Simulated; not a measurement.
# Ir3Sn at 2 levels of theory: results, times and hardware

The system is a crystal of composition Ir3Sn. A relaxation of cell and atoms at the r²SCAN level (8 atoms, 6×6×4 k mesh) took 51 s, on 1 thread of a virtual AMD Turin (Zen 5).

Starting cell: 8 atoms, space group P6_3/mmc, edges of 5.686, 5.686 and 4.538 Å, angles of 90°, 90° and 120°, 15.88 Å³ per atom. Relaxations of cell and atoms, run with an electronic-structure code. Settings: no spin polarisation.
- PBE (plane waves to 420 eV with PAW; 12×12×8 mesh; also fields on a grid): 5.7 min on 1 thread of an Intel Xeon at 2.7 GHz; relaxed volume 15.88 Å³/atom, no gap
- r²SCAN (plane waves to 500 eV with PAW; 6×6×4 mesh): 51 s on 1 thread of a virtual AMD Turin (Zen 5); relaxed volume 15.51 Å³/atom, no gap

No cost ratio is given, since the runs differ in hardware and settings.

The r²SCAN run was launched with `dft run input.yaml --threads 1 --pin off --max-ram 3072MiB --backend cpu --events-out ev --progress --plain --runs-dir out`.

Each time is the wall time of a single run on a shared host, where other jobs can slow it. The times of the program are those of a development build of December 2026. The results hold for the settings shown, and need not be converged.
